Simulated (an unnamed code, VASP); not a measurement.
# Timings for InAl3N4: PBE, HSE06 and more

The system is a crystal of composition InAl3N4. A run at the HSE06 level (8 atoms, 4×4×4 k mesh) needed 66 s in the unnamed code, on 4 threads of an Arm Neoverse V2.

Cell: 8 atoms, space group Pm, edges of 5.189, 3.196 and 5.591 Å, angles of 90°, 89.7° and 90°, 11.59 Å³ per atom. Single points with forces, stress and bands on a path, run with the unnamed code. Settings: no spin polarisation. Hardware for each run: 4 threads of an Arm Neoverse V2.

| Method | Basis | k mesh | Gap (eV) | Pressure (GPa) | Largest force (eV/Å) | Wall time | Notes |
| --- | --- | --- | --- | --- | --- | --- | --- |
| PBE | PAW, 420 eV | 6×8×6 | 2.15 | 4.4 | 0.103 | 9.2 s | also fields on a grid |
| r²SCAN | PAW, 500 eV | 6×8×6 | 2.60 | 0.0 | 0.002 | 17 s | also fields on a grid |
| HSE06 | PAW, 420 eV | 4×4×4 | 3.37 | −1.0 | 0.166 | 66 s |  |
| PBE0 | PAW, 420 eV | 4×4×4 | 4.08 | −1.0 | 0.167 | 67 s |  |

No ratio to PBE is drawn for r²SCAN, HSE06 or PBE0, since the runs differ in settings.

Starting cell: 8 atoms, space group Pm, edges of 5.234, 3.222 and 5.632 Å, angles of 90°, 89.7° and 90°, 11.87 Å³ per atom. Relaxation of cell and atoms, computed with VASP 6.6.1. Settings: plane waves to 660 eV with PAW (Al, In_d, N); a 4×8×4 k mesh; no spin polarisation; r²SCAN. Result: relaxed volume 11.59 Å³/atom, gap 2.62 eV.

The HSE06 run was launched with `dft run input.yaml --threads 4 --pin off --max-ram 6451MiB --backend cpu --events-out ev --progress --plain --runs-dir out`.

Each time is the wall time of a single run on a shared host, where other jobs can slow it. The unnamed code was a development build of December 2026, and later builds may differ in speed. Gaps are read on the k mesh, which can miss the band edges. Results belong to these settings; their convergence is not shown here.
